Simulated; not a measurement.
# Timings for BSiOCl: HF and r²SCAN

BSiOCl (SMILES [O]B([Si])Cl) has 4 atoms, and is taken here as neutral and with spin multiplicity 3, which need not be its ground state. A run at the r²SCAN-D4/def2-SVP level (64 basis functions) took 1.4 s, on 2 threads of an Intel Xeon 6975P-C (Granite Rapids). Every run below took under ten seconds.

Neighbour distances: B–Cl 1.80 Å, B–Si 2.09 Å, B–O 1.22 Å. Single points, computed with an electronic-structure code. Settings: unrestricted. Hardware for each run: 2 threads of an Intel Xeon 6975P-C (Granite Rapids).
- r²SCAN-D4 (def2-SVP, 64 functions; no search from other starts): 1.4 s; energy −849.31369 hartree
- HF (STO-3G, 28 functions): 0.47 s; energy −838.36990 hartree

No ratio is drawn from the two times, since the runs differ in settings.

The r²SCAN-D4/def2-SVP run was launched with `dft run input.yaml --threads 2 --pin off --max-ram 4350MiB --events-out events.jsonl --progress --plain --runs-dir runs`.

Each time is the wall time of a single run on a shared host, where other jobs can slow it. The times of the program are those of a development build of December 2026. Unless noted, its times include a search for a lower state from other starts. The results hold for the settings shown, and need not be converged.
